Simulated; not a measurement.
# Ga16Bi3As13: results and run times by method

The system is a periodic cell of composition Ga16Bi3As13. A run at the r²SCAN level (64 atoms, 1×1×1 shifted k mesh) finished in 5.3 s, on one NVIDIA GB200 GPU and 8 threads of an Arm Neoverse V2.

Cell: 64 atoms, space group P1, edges of 11.564 Å, angles of 90°, 24.16 Å³ per atom. Single point with forces, populations and analysis of states, run with an electronic-structure code. Settings: plane waves to 500 eV with PAW; a 1×1×1 shifted k mesh; no spin polarisation; symmetry off. r²SCAN took 5.3 s on one NVIDIA GB200 GPU and 8 threads of an Arm Neoverse V2. Result: gap 1.04 eV, largest force 0.060 eV/Å.

Starting cell: 64 atoms, space group P1, edges of 11.578 Å, angles of 90°, 24.25 Å³ per atom. Relaxation of the atoms and part of the cell, run with an electronic-structure code. Further output: populations. Settings: plane waves to 420 eV with PAW; a 1×1×1 shifted k mesh; no spin polarisation; symmetry off. PBEsol took 5.7 s on one NVIDIA GB200 GPU and 8 threads of an Arm Neoverse V2. Result: relaxed volume 24.16 Å³/atom, gap 0.65 eV.

The r²SCAN run was launched with `dft run in.yaml --threads 8 --pin off --max-ram 118750MiB --runs-dir r --events-out ev --progress --plain --backend cuda --devices 0, --max-vram 170GiB`.

Times are wall-clock times, each measured once on a shared host, where other jobs can slow it. Other jobs may have used the GPU too. The times of the program are those of a development build of December 2026. Gaps are read on the k mesh, which can miss the band edges. Results belong to these settings; their convergence is not shown here.
